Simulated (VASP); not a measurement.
# How long does HSE06 take for PuSe?

The system is a crystal of composition PuSe. A run at the HSE06 level (2 atoms, 6×6×6 k mesh) finished in 41 min in VASP, with 4 MPI ranks on an Intel Xeon Platinum 8488C (Sapphire Rapids).

Cell: 2 atoms, space group Pm-3m, edges of 3.719 Å, angles of 90°, 25.71 Å³ per atom. Single points with populations and fields on a grid, computed with VASP 6.6.1. Settings: spin-polarised.
- PBE+U (plane waves to 500 eV with PAW (Pu, Se); 10×10×10 mesh; U = 4 eV on Pu): 3.3 min with 1 MPI rank on an Intel Xeon Platinum 8259CL (Cascade Lake); no gap, pressure −0.7 GPa, net moment 6.00 μB
- HSE06 (plane waves to 450 eV with PAW (Pu, Se); 6×6×6 mesh): 41 min with 4 MPI ranks on an Intel Xeon Platinum 8488C (Sapphire Rapids); no gap, pressure −5.4 GPa, net moment 6.00 μB

No ratio is drawn from the two times, since the runs differ in hardware and settings. The time of HSE06 includes a first step with PBE, which took 20 s. A busy host probably lengthened the run of HSE06.

Each step of the HSE06 run was launched with `mpirun -np 4 vasp_std > vasp.out`.

Times are wall-clock times, each measured once on a shared host, where other jobs can slow it. Some runs may not have reached the lowest state. Results belong to these settings; their convergence is not shown here.
